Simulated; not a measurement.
Timings for C4H5N: LDA, CCSD(T) and more

C4H5N (SMILES C=NC#CC) has 10 atoms, and is taken here as neutral and with spin multiplicity 1. A run at the CCSD(T)/def2-TZVPP level (225 basis functions) took 3.6 min, on 2 threads of an Intel Xeon at 2.5 GHz. Every run below took under five minutes.

Neighbour distances: C–N 1.27 to 1.33 Å, C–C 1.21 to 1.45 Å, C–H 1.09 Å. Single points, computed with an electronic-structure code. Each run used 2 threads of an Intel Xeon at 2.5 GHz.

Method      Basis                       Energy (hartree)  Correlation energy (hartree)  HOMO–LUMO gap (eV)  Dipole (D)  Wall time  Notes
LDA         def2-TZVPP (225 functions)  −208.27426        –                             3.02                –           4.3 s
BLYP-D4     def2-TZVPP (225 functions)  −210.10872        –                             3.13                –           6.5 s
B97M-V      def2-TZVPP (225 functions)  −210.16422        –                             3.68                –           19 s
r²SCAN-D4   def2-TZVPP (225 functions)  −210.04218        –                             3.49                1.59        13 s       also forces
HSE06-D4    def2-TZVPP (225 functions)  −209.90375        –                             4.53                –           7.0 s
PBE0-D4     def2-TZVPP (225 functions)  −209.91571        –                             5.31                –           7.5 s
r²SCAN0-D4  def2-TZVPP (225 functions)  −210.01298        –                             5.55                –           10 s
PBE-QIDH    def2-TZVPP (225 functions)  −209.87163        –                             –                   –           15 s       5 frozen orbitals
MP2         def2-QZVPP (435 functions)  −209.70802        −0.88224                      –                   –           59 s       5 frozen orbitals
RPA@PBE     def2-TZVPP (225 functions)  −210.09801        −1.33217                      –                   –           15 s       5 frozen orbitals
CCSD(T)     def2-TZVPP (225 functions)  −209.71373        −0.89693                      –                   –           3.6 min    5 frozen orbitals

On like hardware and at like settings, PBE-QIDH/def2-TZVPP took about 3.4 times as long as LDA/def2-TZVPP, RPA@PBE/def2-TZVPP about 3.5 times and CCSD(T)/def2-TZVPP about 50 times. No ratio to LDA/def2-TZVPP is drawn for r²SCAN-D4/def2-TZVPP or MP2/def2-QZVPP, since the runs differ in settings.

The CCSD(T)/def2-TZVPP run was launched with:
    dft run in.yaml --threads 2 --pin off --events-out ev --progress --plain --max-ram 4352MiB

Each time is the wall time of a single run on a shared host, where other jobs can slow it. The times of the program are those of a development build of December 2026. Unless noted, its times include a search for a lower state from other starts. Results belong to these settings; their convergence is not shown here.
